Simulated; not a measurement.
# Au2O: results and run times by method

Au2O has 3 atoms, and is taken here as neutral and with spin multiplicity 1. A run at the CCSD(T)/def2-TZVPP level (143 basis functions) took 94 s, on 2 threads of an Arm Neoverse V1, building on an earlier run.

Neighbour distances: Au–Au 2.50 Å, Au–O 1.81 Å. Single points, computed with an electronic-structure code. Settings: no search from other starts; core potential; started from an earlier run. Hardware for each run: 2 threads of an Arm Neoverse V1.

| Method | Basis | Energy (hartree) | Correlation energy (hartree) | HOMO–LUMO gap (eV) | Dipole (D) | Wall time | Notes |
| --- | --- | --- | --- | --- | --- | --- | --- |
| PBE-D4 | def2-TZVP (111 functions) | −346.64899 | – | 0.04 | 4.08 | 2.1 s | also forces |
| r²SCAN-D4 | def2-TZVP (111 functions) | −346.70828 | – | 0.39 | – | 4.1 s |  |
| PBE0-D4 | def2-TZVP (111 functions) | −346.52400 | – | 2.51 | – | 2.3 s |  |
| r²SCAN0-D4 | def2-TZVP (111 functions) | −346.55069 | – | 2.77 | – | 4.3 s |  |
| r²SCANh-D4 | def2-TZVP (111 functions) | −346.64425 | – | 1.33 | – | 3.9 s |  |
| CCSD(T) | def2-TZVPP (143 functions) | −345.79633 | −1.47121 | – | – | 94 s | 1 frozen orbital |

No ratio to PBE-D4/def2-TZVP is drawn for the higher levels, since the runs differ in settings.

The CCSD(T)/def2-TZVPP run was launched with `dft run in.yaml --threads 2 --pin off --events-out ev --progress --plain --max-ram 4352MiB`.

Times are wall-clock times, each measured once on a host shared with other jobs, which makes it rough. The program was a development build of December 2026, and later builds may differ in speed. Results belong to these settings; their convergence is not shown here.
